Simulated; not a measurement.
# Sn2Si at 4 levels of theory: results, times and hardware

Sn2Si has 3 atoms, and is taken here as neutral and with spin multiplicity 1. A run at the CCSD(T)/def2-TZVPPD level (160 basis functions) finished in 12 s, on 4 threads of an Intel Xeon 6975P-C (Granite Rapids), building on an earlier run. Every run below took under a minute.

Neighbour distances: Sn–Sn 2.97 Å, Sn–Si 2.51 Å. Single points, run with an electronic-structure code. Settings: no search from other starts; core potential; started from an earlier run. Hardware for each run: 4 threads of an Intel Xeon 6975P-C (Granite Rapids).
- PBE-D4 (def2-TZVPD, 155 functions): 0.65 s; energy −717.96223 hartree, HOMO–LUMO gap 0.47 eV
- r²SCAN-D4 (def2-TZVPD, 155 functions): 1.4 s; energy −718.22743 hartree, HOMO–LUMO gap 0.64 eV
- PBE0-D4 (def2-TZVPD, 155 functions): 1.1 s; energy −717.98940 hartree, HOMO–LUMO gap 1.86 eV
- CCSD(T) (def2-TZVPPD, 160 functions; 13 frozen orbitals): 12 s; energy −716.36009 hartree, correlation energy −0.74771 hartree

No ratio to PBE-D4/def2-TZVPD is drawn for r²SCAN-D4/def2-TZVPD, PBE0-D4/def2-TZVPD or CCSD(T)/def2-TZVPPD, because of different settings or a start from an earlier run.

The CCSD(T)/def2-TZVPPD run was launched with `dft run in.yaml --threads 4 --pin off --events-out ev --progress --plain --max-ram 3916MiB`.

Times are wall-clock times, each measured once on a shared host, where other jobs can slow it. The program was a development build of December 2026, and later builds may differ in speed. The results hold for the settings shown, and need not be converged.
